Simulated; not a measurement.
# Timings for PtNi2: PBE, PBE0 and more

PtNi2 has 3 atoms, and is taken here as neutral and with spin multiplicity 1. A run at the PBE0-D4/def2-TZVP level (130 basis functions) finished in 6.5 s, on 4 threads of an AMD EPYC 7B13 (Zen 3), building on an earlier run. Every run below took under a minute.

Neighbour distances: Pt–Ni 2.26 Å. Single points, run with an electronic-structure code. Settings: def2-TZVP (130 functions); no search from other starts; core potential; started from an earlier run. Hardware for each run: 4 threads of an AMD EPYC 7B13 (Zen 3).

| Method | Energy (hartree) | HOMO–LUMO gap (eV) | Dipole (D) | Wall time | Notes |
| --- | --- | --- | --- | --- | --- |
| PBE-D4 | −3135.56102 | – | 1.64 | 6.5 s | also forces |
| r²SCAN-D4 | −3135.95946 | – | – | 18 s |  |
| LC-ωPBE | −3135.45412 | 6.57 | – | 6.5 s |  |
| PBE0-D4 | −3135.39856 | 2.11 | – | 6.5 s |  |
| ωB97M-V | −3135.59466 | 6.28 | – | 12 s |  |

No ratio to PBE-D4 is drawn for the higher levels, since the runs differ in settings.

The PBE0-D4 run was launched with `dft run in.yaml --threads 4 --pin off --events-out ev --progress --plain --max-ram 3916MiB`.

Each time is the wall time of a single run on a host shared with other jobs, which makes it rough. The program was a development build of December 2026, and later builds may differ in speed. The results hold for the settings shown, and need not be converged.
